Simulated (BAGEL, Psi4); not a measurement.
How long does B3LYP take for BH3Se?

BH3Se has 5 atoms, and is taken here with a charge of +1 and with spin multiplicity 2. A run at the B3LYP/def2-TZVP level (97 basis functions) needed 39 s in Psi4, on 1 thread of an AMD EPYC 7R43 (Zen 3). Every run below took under a minute.

Neighbour distances: B–Se 1.90 Å, Se–H 1.47 Å, B–H 1.19 Å. Single point with forces, run with Psi4 1.11. Settings: def2-TZVP (97 functions); unrestricted. B3LYP took 39 s on 1 thread of an AMD EPYC 7R43 (Zen 3). Result: energy −2427.88074 hartree.

The geometry is the same as above. Single point, run with BAGEL 1.2.2. Settings: def2-TZVP (97 functions); unrestricted; density fitting with qzvpp-jkfit. HF took 5.1 s on 1 thread of an Arm Neoverse V1. Result: energy −2425.89643 hartree.

The B3LYP run was launched with:
    psi4 -i input.inp -o input.out -n 1

Times are wall-clock times, each measured once on a shared host, where other jobs can slow it. The results hold for the settings shown, and need not be converged.
